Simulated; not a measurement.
# CH6BPSSi: results and run times by method

CH6BPSSi (SMILES PB1C[SiH2]S1) has 11 atoms, and is taken here as neutral and with spin multiplicity 1. A geometry optimisation at the PBE0-D4/def2-TZVP level (209 basis functions) needed 85 s, on 4 threads of an Intel Xeon Platinum 8375C (Ice Lake). Every run below took under five minutes.

Neighbour distances at the start include: Si–S 2.20 Å, B–S 1.82 Å, B–P 1.96 Å, Si–C 1.88 Å. Geometry optimisation, run with an electronic-structure code. Settings: def2-TZVP (209 functions). PBE0-D4 took 85 s on 4 threads of an Intel Xeon Platinum 8375C (Ice Lake). Result: energy −1095.24791 hartree, dipole 1.72 D.

Neighbour distances at the start include: Si–S 2.07 Å, B–S 1.95 Å, B–P 1.88 Å, Si–C 1.86 Å. Geometry optimisation, computed with an electronic-structure code. Settings: def2-SVP (112 functions). PBE-D4 took 7.5 s on 4 threads of an Intel Xeon Platinum 8375C (Ice Lake). Result: energy −1094.70705 hartree, dipole 2.53 D.

The PBE0-D4/def2-TZVP run was launched with `dft run in.yaml --threads 4 --pin off --events-out ev --progress --plain --max-ram 10444MiB`.

Each time is the wall time of a single run on a host shared with other jobs, which makes it rough. The program was a development build of December 2026, and later builds may differ in speed. Unless noted, its times include a search for a lower state from other starts. Results belong to these settings; their convergence is not shown here.
